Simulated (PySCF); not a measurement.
# What PBE and CCSD(T) cost for C3H10GeS

C3H10GeS has 15 atoms, and is taken here as neutral and with spin multiplicity 1. A run at the CCSD(T)/def2-SVP level (142 basis functions) took 1.8 min in PySCF, on 4 threads of an Intel Xeon Platinum 8488C (Sapphire Rapids).

Neighbour distances: Ge–S 2.24 Å, Ge–C 1.95 Å, S–H 1.34 Å, C–H 1.09 Å. Single points, computed with PySCF 2.14.0. Settings: def2-TZVPP (323 functions); density fitting. Each one ran with 2 threads of an Intel Xeon Platinum 8259CL (Cascade Lake).

| Method | Energy (hartree) | HOMO–LUMO gap (eV) | Dipole (D) | Wall time | Notes |
| --- | --- | --- | --- | --- | --- |
| PBE-D4 | −2594.99300 | 5.36 | 2.04 | 43 s |  |
| SVWN5 | −2589.97538 | 5.30 | 2.08 | 34 s |  |
| r²SCAN-D4 | −2595.53968 | 6.08 | 2.12 | 70 s |  |
| B3LYP-D4 | −2595.74195 | 6.86 | 2.06 | 33 s |  |
| PBE0-D4 | −2595.10771 | 7.42 | 2.10 | 32 s |  |
| ωB97M-V | −2595.42835 | 11.09 | 2.06 | 4.0 min |  |
| PBE-QIDH | −2594.62055 | – | – | 74 s | 22 frozen orbitals |

With matching settings and hardware, r²SCAN-D4 took about 1.6 times as long as PBE-D4, ωB97M-V about 5.7 times and PBE-QIDH about 1.7 times.

Neighbour distances: Ge–S 2.24 Å, Ge–C 1.95 Å, S–H 1.34 Å, C–H 1.09 Å. Single points, computed with PySCF 2.14.0. Settings: density fitting. Each one ran with 4 threads of an Intel Xeon Platinum 8488C (Sapphire Rapids).

| Method | Basis | Energy (hartree) | Correlation energy (hartree) | Wall time | Notes |
| --- | --- | --- | --- | --- | --- |
| MP2 | def2-TZVPP (323 functions) | −2593.41796 | −0.98019 | 6.6 s | 17 frozen orbitals |
| CCSD(T) | def2-SVP (142 functions) | −2592.79049 | −0.88969 | 1.8 min | 17 frozen orbitals |

No cost ratio is given, since the runs differ in settings.

The CCSD(T)/def2-SVP run was launched with `python input.py`.

Each time is the wall time of a single run on a shared host, where other jobs can slow it. The results hold for the settings shown, and need not be converged.
